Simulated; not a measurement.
# Timings for NaGa4: PBE, r²SCAN and more

The system is a crystal of composition NaGa4. A relaxation of cell and atoms at the r²SCAN level (5 atoms, 8×8×8 k mesh) needed 24 s, on 2 threads of an AMD EPYC 9R45 (Zen 5). Every run below took under a minute.

Starting cell: 5 atoms, space group I4/mmm, edges of 6.342 Å, angles of 141.1°, 141.1° and 56.2°, 19.96 Å³ per atom. Relaxations of cell and atoms, computed with an electronic-structure code. Settings: no spin polarisation.
- PBE (plane waves to 420 eV with PAW; 6×6×6 mesh): 53 s on 1 thread of an Arm Neoverse N1; relaxed volume 20.63 Å³/atom, no gap
- PBEsol (plane waves to 420 eV with PAW; 6×6×6 mesh): 23 s on 1 thread of an Arm Neoverse V1; relaxed volume 19.60 Å³/atom, no gap
- r²SCAN (plane waves to 500 eV with PAW (an earlier set); 8×8×8 mesh): 24 s on 2 threads of an AMD EPYC 9R45 (Zen 5); relaxed volume 19.60 Å³/atom, no gap

No ratio to PBE is drawn for r²SCAN, since the runs differ in hardware and settings.

The r²SCAN run was launched with `dft run input.yaml --threads 2 --pin off --max-ram 5632MiB --backend cpu --events-out ev --progress --plain --runs-dir out`.

Times are wall-clock times, each measured once on a shared host, where other jobs can slow it. The program was a development build of December 2026, and later builds may differ in speed. The results hold for the settings shown, and need not be converged.
